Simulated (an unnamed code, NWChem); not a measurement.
TiNH3OF2: results and run times by method

TiNH3OF2 (SMILES [NH2][Ti]([OH])([F])[F]) has 8 atoms, and is taken here as neutral and with spin multiplicity 1. A run at the PBE0/def2-SVP level (102 basis functions) finished in 31 s in NWChem, on 1 thread of an Intel Xeon Platinum 8559C (Emerald Rapids).

Neighbour distances include: Ti–F 1.77 Å, Ti–O 1.77 Å, Ti–N 1.86 Å, O–H 0.96 Å. Single points with forces, computed with NWChem 7.3.0.

Method  Basis                     Energy (hartree)  HOMO–LUMO gap (eV)  Dipole (D)  Wall time  Hardware
PBE     def2-SVP (102 functions)  −1180.26858       –                   –           25 s       1 thread, AMD EPYC 9R45 (Zen 5)
HF      def2-SVP (102 functions)  −1178.17229       13.27               2.83        37 s       1 thread, Intel Xeon Platinum 8559C (Emerald Rapids)
B3LYP   6-31G* (96 functions)     −1181.10645       5.54                2.49        26 s       1 thread, AMD EPYC 9R45 (Zen 5)
PBE0    def2-SVP (102 functions)  −1180.26463       6.05                2.67        31 s       1 thread, Intel Xeon Platinum 8559C (Emerald Rapids)

No ratio to PBE/def2-SVP is drawn for B3LYP/6-31G* or PBE0/def2-SVP, since the runs differ in hardware or settings.

Neighbour distances at the start include: Ti–F 1.83 Å, Ti–O 1.92 Å, Ti–N 2.06 Å, O–H 1.01 Å. Geometry optimisations, run with the unnamed code. Settings: def2-SVP (102 functions).

Method  Energy (hartree)  Dipole (D)
HF      −1178.17400       3.12
B3LYP   −1180.82020       2.51

The PBE0/def2-SVP run was launched with:
    nwchem a.nw > a.out

Each time is the wall time of a single run on a shared host, where other jobs can slow it. The unnamed code was a development build of December 2026. The results hold for the settings shown, and need not be converged.
